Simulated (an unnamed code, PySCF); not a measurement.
The cost of calculations on GeNH5S

GeNH5S (SMILES [NH2][GeH2][SH]) has 8 atoms, and is taken here as neutral and with spin multiplicity 1.

Neighbour distances at the start include: Ge–S 2.21 Å, Ge–N 1.81 Å, Ge–H 1.56 to 1.57 Å, S–H 1.35 Å. Geometry optimisations, run with the unnamed code. Settings: def2-SVP (89 functions).

Method  Energy (hartree)  Dipole (D)  Wall time  Hardware
PBE     −2531.98974       2.08        17 s       1 thread, AMD EPYC 7B13 (Zen 3)
HF      −2529.85994       2.29        11 s       1 thread, Intel Xeon 6975P-C (Granite Rapids)

No cost ratio is given, since the runs differ in hardware and settings.

Another geometry was used too. Neighbour distances include: Ge–S 2.25 Å, Ge–N 1.83 Å, Ge–H 1.53 to 1.54 Å, S–H 1.35 Å. TDDFT calculation with polarisability, computed with PySCF 2.14.0 (with in-house routines). Settings: def2-SVPD (125 functions); density fitting; continuum solvent, acetonitrile; PBE0 (6 singlets). Result: lowest singlet excitation 5.98 eV, HOMO–LUMO gap 7.38 eV.

Times are wall-clock times, each measured once on a host shared with other jobs, which makes it rough. The unnamed code was a development build of December 2026, and later builds may differ in speed. Unless noted, its times include a search for a lower state from other starts. Results belong to these settings; their convergence is not shown here.
